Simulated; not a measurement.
# C4H7N3O at 2 levels of theory: results, times and hardware

C4H7N3O (SMILES COc1nncn1C) has 15 atoms, and is taken here as neutral and with spin multiplicity 1. A run at the r²SCAN-D4/def2-SVP level (147 basis functions) took 1.9 s, on 4 threads of an Arm Neoverse V1. Every run below took under ten seconds.

Neighbour distances: C–O 1.33 to 1.42 Å, N–N 1.35 Å, C–N 1.29 to 1.43 Å, C–H 1.07 to 1.09 Å. Single points, run with an electronic-structure code. Hardware for each run: 4 threads of an Arm Neoverse V1.

| Method | Basis | Energy (hartree) | Wall time | Notes |
| --- | --- | --- | --- | --- |
| r²SCAN-D4 | def2-SVP (147 functions) | −395.57127 | 1.9 s | no search from other starts |
| HF | STO-3G (47 functions) | −388.73416 | 0.20 s |  |

No ratio is drawn from the two times, since the runs differ in settings.

The r²SCAN-D4/def2-SVP run was launched with `dft run input.yaml --threads 4 --pin off --max-ram 7830MiB --events-out events.jsonl --progress --plain --runs-dir runs`.

Times are wall-clock times, each measured once on a host shared with other jobs, which makes it rough. The program was a development build of December 2026, and later builds may differ in speed. Unless noted, its times include a search for a lower state from other starts. Results belong to these settings; their convergence is not shown here.
